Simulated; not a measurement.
# Ti2SnS: results and run times by method

The system is a crystal of composition Ti2SnS. A run at the r²SCAN level (8 atoms, 12×12×4 k mesh) finished in 55 s, on 4 threads of an Intel Xeon Platinum 8375C (Ice Lake).

Cell: 8 atoms, space group P6_3/mmc, edges of 3.515, 3.515 and 13.355 Å, angles of 90°, 90° and 120°, 17.86 Å³ per atom. Single points with forces and stress, computed with an electronic-structure code. Settings: no spin polarisation.

| Method | Basis | k mesh | Gap (eV) | Pressure (GPa) | Largest force (eV/Å) | Wall time | Hardware | Notes |
| --- | --- | --- | --- | --- | --- | --- | --- | --- |
| PBE | PAW, 420 eV | 6×6×2 | none | 0.1 | 0.027 | 14 s | 1 thread, Intel Xeon at 2.5 GHz (Skylake/Cascade Lake) |  |
| PBEsol | PAW, 420 eV | 12×12×4 | none | −4.6 | 0.115 | 5.8 min | 1 thread, Intel Xeon at 2.5 GHz (Skylake/Cascade Lake) | also bands on a path, DOS, Bader charges, populations and fields on a grid |
| r²SCAN | PAW, 500 eV | 12×12×4 | none | −1.2 | 0.107 | 55 s | 4 threads, Intel Xeon Platinum 8375C (Ice Lake) | also bands on a path, DOS, Bader charges, populations and fields on a grid |

No ratio to PBE is drawn for r²SCAN, since the runs differ in hardware and settings.

The r²SCAN run was launched with `dft run input.yaml --threads 4 --pin off --max-ram 8192MiB --backend cpu --events-out ev --progress --plain --runs-dir out`.

Each time is the wall time of a single run on a host shared with other jobs, which makes it rough. The times of the program are those of a development build of December 2026. The results hold for the settings shown, and need not be converged.
